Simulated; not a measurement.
The cost of calculations on GeSi2NH

GeSi2NH has 5 atoms, and is taken here as neutral and with spin multiplicity 1. A run at the CCSD(T)/def2-TZVP level (159 basis functions) took 22 s, on 2 threads of an Intel Xeon Platinum 8375C (Ice Lake). Every run below took under a minute.

Neighbour distances include: Ge–Si 2.50 Å, Ge–N 1.73 Å, Si–Si 2.35 Å, Si–N 1.68 to 2.25 Å. Single points, computed with an electronic-structure code. Hardware for each run: 2 threads of an Intel Xeon Platinum 8375C (Ice Lake).

Method     Basis                    Energy (hartree)  HOMO–LUMO gap (eV)  Wall time  Notes
r²SCAN-D4  def2-SVP (87 functions)  −2710.71913       1.78                1.2 s      no search from other starts
HF         STO-3G (42 functions)    −2677.19463       –                   0.34 s

No cost ratio is given, since the runs differ in settings.

Another geometry was used too. Neighbour distances include: Ge–Si 2.47 Å, Ge–N 1.81 Å, Si–Si 2.43 Å, Si–N 1.68 to 2.12 Å. Single point, computed with an electronic-structure code. Settings: def2-TZVP (159 functions). CCSD(T) (20 frozen orbitals) took 22 s on 2 threads of an Intel Xeon Platinum 8375C (Ice Lake). Result: energy −2708.93874 hartree, correlation energy −0.69420 hartree.

The CCSD(T)/def2-TZVP run was launched with:
    dft run input.yaml --threads 2 --pin off --max-ram 4350MiB --events-out events.jsonl --progress --plain --runs-dir runs

Each time is the wall time of a single run on a host shared with other jobs, which makes it rough. The program was a development build of December 2026, and later builds may differ in speed. Unless noted, its times include a search for a lower state from other starts. The results hold for the settings shown, and need not be converged.
